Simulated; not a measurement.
# How long does PBE0 take for In2Se3?

In2Se3 has 5 atoms, and is taken here with a charge of +1 and with spin multiplicity 2. A run at the PBE0-D4/def2-TZVP level (244 basis functions) took 28 s, on 4 threads of an Arm Neoverse V1. Every run below took under a minute.

Neighbour distances: In–Se 2.95 to 3.06 Å, Se–Se 2.41 Å. Single points, computed with an electronic-structure code. Settings: def2-TZVP (244 functions); unrestricted; no search from other starts; core potential. Each run used 4 threads of an Arm Neoverse V1.
- PBE-D4 (started from an earlier run): 12 s; energy −7583.81408 hartree
- r²SCAN-D4 (started from an earlier run): 25 s; energy −7584.96374 hartree
- PBE0-D4: 28 s; energy −7584.01442 hartree

No ratio to PBE-D4 is drawn for r²SCAN-D4 or PBE0-D4, because of different settings or a start from an earlier run.

The PBE0-D4 run was launched with `dft run in.yaml --threads 4 --pin off --events-out ev --progress --plain --max-ram 4787MiB`.

Times are wall-clock times, each measured once on a shared host, where other jobs can slow it. The times of the program are those of a development build of December 2026. Results belong to these settings; their convergence is not shown here.
